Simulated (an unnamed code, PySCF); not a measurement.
TiN3H7S at 10 levels of theory: results, times and hardware

TiN3H7S has 12 atoms, and is taken here as neutral and with spin multiplicity 1. A run at the CCSD(T)/def2-QZVPP level (531 basis functions) needed 2.7 min in the unnamed code, on one NVIDIA H100 GPU and 2 threads of an AMD EPYC 7R13 (Zen 3).

Neighbour distances: Ti–S 2.33 Å, Ti–N 1.85 to 1.87 Å, S–H 1.35 Å, N–H 1.02 Å. Single points, run with the unnamed code.

Method     Basis                       Energy (hartree)  Dipole (D)  Wall time  Hardware                                            Notes
LDA        def2-TZVPP                  −1411.60071       2.79        0.76 s     8 threads, AMD EPYC 9R45 (Zen 5)                    also forces
PBE-D4     def2-TZVPP                  −1415.79422       2.77        1.0 s      8 threads, AMD EPYC 9R45 (Zen 5)                    also forces
B97M-V     def2-TZVPP                  −1416.02415       2.76        3.0 s      8 threads, AMD EPYC 9R45 (Zen 5)                    also forces
r²SCAN-D4  def2-TZVPP                  −1416.22884       2.84        1.7 s      8 threads, AMD EPYC 9R45 (Zen 5)                    also forces
B3LYP-D4   def2-TZVPP                  −1416.42357       2.77        1.8 s      8 threads, AMD EPYC 9R45 (Zen 5)                    also forces
PBE0-D4    def2-TZVPP                  −1415.83313       2.81        1.8 s      8 threads, AMD EPYC 9R45 (Zen 5)                    also forces
ωB97M-V    def2-TZVPP                  −1416.20068       2.83        3.9 s      8 threads, AMD EPYC 9R45 (Zen 5)                    also forces
PBE-QIDH   def2-TZVPP                  −1415.60022       –           2.4 s      8 threads, AMD EPYC 9R45 (Zen 5)
MP2        def2-TZVPP                  −1414.84654       –           1.6 s      8 threads, AMD EPYC 9R45 (Zen 5)
CCSD(T)    def2-TZVPP                  −1414.94480       –           98 s       8 threads, AMD EPYC 9R45 (Zen 5)
CCSD(T)    def2-QZVPP (531 functions)  −1415.07488       –           2.7 min    1 × NVIDIA H100 + 2 threads, AMD EPYC 7R13 (Zen 3)

With matching settings and hardware, r²SCAN-D4/def2-TZVPP took about 1.6 times as long as PBE-D4/def2-TZVPP, and ωB97M-V/def2-TZVPP about 3.8 times. No ratio to PBE-D4/def2-TZVPP is drawn for some of the others, since the runs differ in hardware or settings.

Another geometry was used too. Neighbour distances: Ti–S 2.33 Å, Ti–N 1.87 to 1.88 Å, S–H 1.35 Å, N–H 1.01 Å. Single points, run with PySCF 2.14.0. Settings: density fitting. Each run used 2 threads of an AMD EPYC 7R43 (Zen 3).

Method     Basis                       Energy (hartree)  Correlation energy (hartree)  HOMO–LUMO gap (eV)  Dipole (D)  Notes
PBE-D4     def2-TZVPP (297 functions)  −1415.79505       –                             3.34                2.67
r²SCAN-D4  def2-TZVPP (297 functions)  −1416.23000       –                             3.72                2.73
PBE0-D4    def2-TZVPP (297 functions)  −1415.83383       –                             5.54                2.70
PBE-QIDH   def2-TZVPP (297 functions)  −1415.60084       –                             –                   –           13 frozen orbitals
MP2        def2-TZVPP (297 functions)  −1414.84666       −1.27662                      –                   –           13 frozen orbitals
CCSD(T)    def2-SVP (126 functions)    −1414.15443       −1.05503                      –                   –           13 frozen orbitals

The CCSD(T)/def2-SVP run was launched with:
    python input.py

Each time is the wall time of a single run on a shared host, where other jobs can slow it. Other jobs may have used the GPU too. The unnamed code was a development build of December 2026, and later builds may differ in speed. Unless noted, its times include a search for a lower state from other starts. Results belong to these settings; their convergence is not shown here.
